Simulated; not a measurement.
C3H3NO at 11 levels of theory: results, times and hardware

C3H3NO has 8 atoms, and is taken here as neutral and with spin multiplicity 1. A run at the CCSD(T)/def2-TZVPP level (197 basis functions) needed 85 s, on 2 threads of an Arm Neoverse V1.

Neighbour distances include: C–O 1.30 Å, C–N 1.29 to 1.51 Å, C–C 1.34 to 1.86 Å, O–H 0.97 Å. Single points, computed with an electronic-structure code. Each one ran with 2 threads of an Arm Neoverse V1.

Method        Basis                       Energy (hartree)  Correlation energy (hartree)  HOMO–LUMO gap (eV)  Dipole (D)  Wall time  Notes
BLYP-D4       def2-TZVPP (197 functions)  −246.01315        –                             1.96                –           2.3 s
revPBE-D4     def2-TZVPP (197 functions)  −246.02228        –                             1.98                –           2.2 s
B97M-V        def2-TZVPP (197 functions)  −246.03820        –                             2.40                –           8.0 s
r²SCAN-D4     def2-TZVPP (197 functions)  −245.93097        –                             2.25                0.49        5.0 s      also forces
CAM-B3LYP-D4  def2-TZVPP (197 functions)  −245.95575        –                             6.65                –           3.4 s
HSE06-D4      def2-TZVPP (197 functions)  −245.77716        –                             3.31                –           3.2 s
PBE0-D4       def2-TZVPP (197 functions)  −245.78967        –                             4.10                –           2.9 s
B2PLYP        def2-TZVPP (197 functions)  −245.87396        –                             –                   –           6.5 s      5 frozen orbitals
MP2           def2-QZVPP (375 functions)  −245.58973        −0.95517                      –                   –           23 s       5 frozen orbitals
RPA@PBE       def2-TZVPP (197 functions)  −245.96191        −1.39511                      –                   –           6.0 s      5 frozen orbitals
CCSD(T)       def2-TZVPP (197 functions)  −245.57763        −0.95401                      –                   –           85 s       5 frozen orbitals

On like hardware and at like settings, B2PLYP/def2-TZVPP took about 2.8 times as long as BLYP-D4/def2-TZVPP, RPA@PBE/def2-TZVPP about 2.6 times and CCSD(T)/def2-TZVPP about 37 times. No ratio to BLYP-D4/def2-TZVPP is drawn for r²SCAN-D4/def2-TZVPP or MP2/def2-QZVPP, since the runs differ in settings.

The CCSD(T)/def2-TZVPP run was launched with:
    dft run in.yaml --threads 2 --pin off --events-out ev --progress --plain --max-ram 4352MiB

Each time is the wall time of a single run on a host shared with other jobs, which makes it rough. The times of the program are those of a development build of December 2026. Unless noted, its times include a search for a lower state from other starts. The results hold for the settings shown, and need not be converged.
